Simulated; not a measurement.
# What PBE and CCSD(T) cost for SiHO2

SiHO2 has 4 atoms, and is taken here with a charge of +1 and with spin multiplicity 1. A run at the CCSD(T)/def2-TZVPP level (118 basis functions) needed 5.0 s, on 2 threads of an Arm Neoverse V2. Every run below took under ten seconds.

Neighbour distances: Si–O 1.66 to 1.89 Å, O–O 1.48 Å, O–H 0.98 Å. Single points, computed with an electronic-structure code. Settings: def2-TZVPP (118 functions). Hardware for each run: 2 threads of an Arm Neoverse V2.

| Method | Energy (hartree) | Correlation energy (hartree) | HOMO–LUMO gap (eV) | Wall time | Notes |
| --- | --- | --- | --- | --- | --- |
| PBE-D4 | −439.93345 | – | – | 0.75 s |  |
| r²SCAN-D4 | −440.12029 | – | – | 1.7 s |  |
| B3LYP-D4 | −440.24483 | – | – | 1.1 s |  |
| PBE0-D4 | −439.94142 | – | 7.16 | 0.90 s |  |
| ωB97M-V | −440.17620 | – | – | 3.3 s |  |
| CCSD(T) | −439.52710 | −0.59279 | – | 5.0 s | 7 frozen orbitals |

With matching settings and hardware, ωB97M-V took about 1.9 times as long as r²SCAN-D4, and CCSD(T) about 2.9 times. No ratio to r²SCAN-D4 is drawn for PBE0-D4, because of a very short run.

The CCSD(T) run was launched with `dft run in.yaml --threads 2 --pin off --events-out ev --progress --plain --max-ram 4352MiB`.

Times are wall-clock times, each measured once on a host shared with other jobs, which makes it rough. The times of the program are those of a development build of December 2026. Unless noted, its times include a search for a lower state from other starts. The results hold for the settings shown, and need not be converged.
